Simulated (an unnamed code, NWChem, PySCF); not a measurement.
# Timings for C5H6O: PBE, CCSD(T) and more

C5H6O (SMILES Cc1ccco1) has 12 atoms, and is taken here as neutral and with spin multiplicity 1. A run at the CCSD(T)/def2-TZVPP level (270 basis functions) took 7.0 s in the unnamed code, on one NVIDIA H100 GPU and 2 threads of an AMD EPYC 7R13 (Zen 3).

Neighbour distances: C–O 1.35 to 1.36 Å, C–C 1.35 to 1.48 Å, C–H 1.08 to 1.09 Å. Single points, run with the unnamed code.

| Method | Basis | Energy (hartree) | Correlation energy (hartree) | HOMO–LUMO gap (eV) | Dipole (D) | Wall time | Hardware | Notes |
| --- | --- | --- | --- | --- | --- | --- | --- | --- |
| LDA | def2-TZVPP (270 functions) | −267.12032 | – | 4.75 | – | 1.8 s | 2 threads, AMD EPYC 7R13 (Zen 3) |  |
| BLYP-D4 | def2-TZVPP (270 functions) | −269.36963 | – | 4.73 | – | 2.8 s | 2 threads, AMD EPYC 7R13 (Zen 3) |  |
| B97M-V | def2-TZVPP (270 functions) | −269.43575 | – | 5.13 | – | 11 s | 2 threads, AMD EPYC 7R13 (Zen 3) |  |
| r²SCAN-D4 | def2-TZVPP (270 functions) | −269.29891 | – | 5.11 | 0.59 | 6.5 s | 2 threads, AMD EPYC 7R13 (Zen 3) | also forces |
| BHLYP-D4 | def2-TZVPP (270 functions) | −269.29776 | – | 8.64 | – | 4.1 s | 2 threads, AMD EPYC 7R13 (Zen 3) |  |
| HSE06-D4 | def2-TZVPP (270 functions) | −269.12738 | – | 5.97 | – | 4.3 s | 2 threads, AMD EPYC 7R13 (Zen 3) |  |
| PBE0-D4 | def2-TZVPP (270 functions) | −269.14251 | – | 6.75 | – | 4.0 s | 2 threads, AMD EPYC 7R13 (Zen 3) |  |
| B2PLYP | def2-TZVPP (270 functions) | −269.22443 | – | – | – | 9.0 s | 2 threads, AMD EPYC 7R13 (Zen 3) | 6 frozen orbitals |
| MP2 | cc-pV(Q+d)Z (510 functions) | −268.89252 | −1.11075 | – | – | 4.7 s | 1 × NVIDIA H100 + 2 threads, AMD EPYC 7R13 (Zen 3) | 6 frozen orbitals |
| RPA@PBE | def2-TZVPP (270 functions) | −269.35932 | −1.64264 | – | – | 8.0 s | 2 threads, AMD EPYC 7R13 (Zen 3) | 6 frozen orbitals |
| CCSD(T) | def2-TZVPP (270 functions) | −268.88794 | −1.11480 | – | – | 7.0 s | 1 × NVIDIA H100 + 2 threads, AMD EPYC 7R13 (Zen 3) | 6 frozen orbitals |

At the same numerical settings on the same kind of machine, PBE0-D4/def2-TZVPP took about 2.3 times as long as LDA/def2-TZVPP, B2PLYP/def2-TZVPP about 5.1 times and RPA@PBE/def2-TZVPP about 4.6 times. No ratio to LDA/def2-TZVPP is drawn for r²SCAN-D4/def2-TZVPP, MP2/cc-pV(Q+d)Z or CCSD(T)/def2-TZVPP, since the runs differ in hardware or settings.

Neighbour distances at the start: C–O 1.36 to 1.37 Å, C–C 1.37 to 1.49 Å, C–H 1.09 to 1.11 Å. Geometry optimisations, run with the unnamed code.

| Method | Basis | Energy (hartree) | Dipole (D) | Wall time | Hardware |
| --- | --- | --- | --- | --- | --- |
| PBE-D4 | def2-SVP (114 functions) | −268.82828 | 0.52 | 3.9 s | 4 threads, Arm Neoverse V2 |
| r²SCAN-D4 | def2-TZVPP (270 functions) | −269.29913 | 0.61 | 16 s | 4 threads, Intel Xeon 6975P-C (Granite Rapids) |
| B3LYP-D4 | def2-TZVPP (270 functions) | −269.46936 | 0.62 | 17 s | 4 threads, Intel Xeon 6975P-C (Granite Rapids) |

No ratio to PBE-D4/def2-SVP is drawn for r²SCAN-D4/def2-TZVPP or B3LYP-D4/def2-TZVPP, since the runs differ in hardware and settings.

Neighbour distances: C–O 1.35 to 1.36 Å, C–C 1.35 to 1.48 Å, C–H 1.08 to 1.09 Å. Single points with forces, computed with PySCF 2.14.0. Hardware for each run: 1 thread of an Intel Xeon Platinum 8375C (Ice Lake).

| Method | Basis | Energy (hartree) | Correlation energy (hartree) | HOMO–LUMO gap (eV) | Dipole (D) | Notes |
| --- | --- | --- | --- | --- | --- | --- |
| SVWN5 | pcseg-1 (114 functions) | −266.97238 | – | 4.84 | 0.60 |  |
| B3LYP | 6-31+G* (120 functions) | −269.34976 | – | 6.30 | 0.65 |  |
| MP2 | pcseg-1 (114 functions) | −268.44466 | −0.85164 | – | – | 6 frozen orbitals |

On like hardware and at like settings, MP2/pcseg-1 took about as long as SVWN5/pcseg-1. No ratio to SVWN5/pcseg-1 is drawn for B3LYP/6-31+G*, since the runs differ in settings.

The geometry is the same as just above. Single points with forces, run with NWChem 7.3.0. Each run used 1 thread of an Intel Xeon Platinum 8488C (Sapphire Rapids).

| Method | Basis | Energy (hartree) | HOMO–LUMO gap (eV) | Dipole (D) |
| --- | --- | --- | --- | --- |
| SVWN5 | cc-pVDZ (114 functions) | −267.02622 | 4.85 | 0.51 |
| B3LYP | 6-31G* (96 functions) | −269.33812 | – | 0.51 |

The CCSD(T)/def2-TZVPP run was launched with `dft run in.yaml --threads 2 --pin off --events-out ev --progress --plain --max-ram 22528MiB --backend cuda --devices 0, --max-vram 18GiB`.

Times are wall-clock times, each measured once on a host shared with other jobs, which makes it rough. Other jobs may have used the GPU too. The times of the unnamed code are those of a development build of December 2026. Unless noted, its times include a search for a lower state from other starts. Results belong to these settings; their convergence is not shown here.
